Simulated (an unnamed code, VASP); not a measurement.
# Ga2BiAs3: results and run times by method

The system is a crystal of composition Ga2BiAs3. A relaxation of cell and atoms at the r²SCAN+rVV10 level (6 atoms, 8×8×8 k mesh) took 4.6 min in the unnamed code, on 2 threads of an AMD EPYC 7R13 (Zen 3).

Starting cell: 6 atoms, space group Imm2, edges of 7.494 Å, angles of 148.5°, 57.5° and 133.2°, 26.48 Å³ per atom. Relaxation of cell and atoms, run with the unnamed code. Settings: plane waves to 500 eV with PAW; an 8×8×8 k mesh; no spin polarisation. r²SCAN+rVV10 took 4.6 min on 2 threads of an AMD EPYC 7R13 (Zen 3). Result: relaxed volume 26.40 Å³/atom, no gap.

The cell is the same as at the start above. Single point with forces, stress and fields on a grid, run with VASP 6.6.1. Settings: plane waves to 500 eV with PAW (As, Bi_d, Ga_d); a 6×6×6 k mesh; no spin polarisation; PBEsol, with 1 MPI rank on an AMD EPYC (Zen 5). Result: no gap, pressure 0.1 GPa, largest force 0.012 eV/Å.

The r²SCAN+rVV10 run was launched with `dft run input.yaml --threads 2 --pin off --max-ram 20275MiB --backend cpu --events-out ev --progress --plain --runs-dir out`.

Times are wall-clock times, each measured once on a shared host, where other jobs can slow it. The times of the unnamed code are those of a development build of December 2026. The results hold for the settings shown, and need not be converged.
